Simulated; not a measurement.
# Timings for Si3H4F2: HF and r²SCAN

Si3H4F2 (SMILES F[SiH2]F.[SiH]#[SiH]) has 9 atoms, and is taken here as neutral and with spin multiplicity 1. A run at the r²SCAN-D4/def2-SVP level (102 basis functions) finished in 2.3 s, on 2 threads of an AMD EPYC 7R43 (Zen 3). Every run below took under ten seconds.

Neighbour distances: Si–Si 2.26 Å, Si–F 1.59 Å, Si–H 1.44 to 1.52 Å. No bond of normal length joins SiH2F2 and Si2H2, which come within 2.86 Å. Single points, computed with an electronic-structure code. Each one ran with 2 threads of an AMD EPYC 7R43 (Zen 3).

| Method | Basis | Energy (hartree) | HOMO–LUMO gap (eV) | Wall time | Notes |
| --- | --- | --- | --- | --- | --- |
| r²SCAN-D4 | def2-SVP (102 functions) | −1069.94426 | 1.26 | 2.3 s | no search from other starts |
| HF | STO-3G (41 functions) | −1055.07412 | – | 0.39 s |  |

No cost ratio is given, since the runs differ in settings.

The r²SCAN-D4/def2-SVP run was launched with `dft run input.yaml --threads 2 --pin off --max-ram 4350MiB --events-out events.jsonl --progress --plain --runs-dir runs`.

Each time is the wall time of a single run on a shared host, where other jobs can slow it. The times of the program are those of a development build of December 2026. Unless noted, its times include a search for a lower state from other starts. The results hold for the settings shown, and need not be converged.
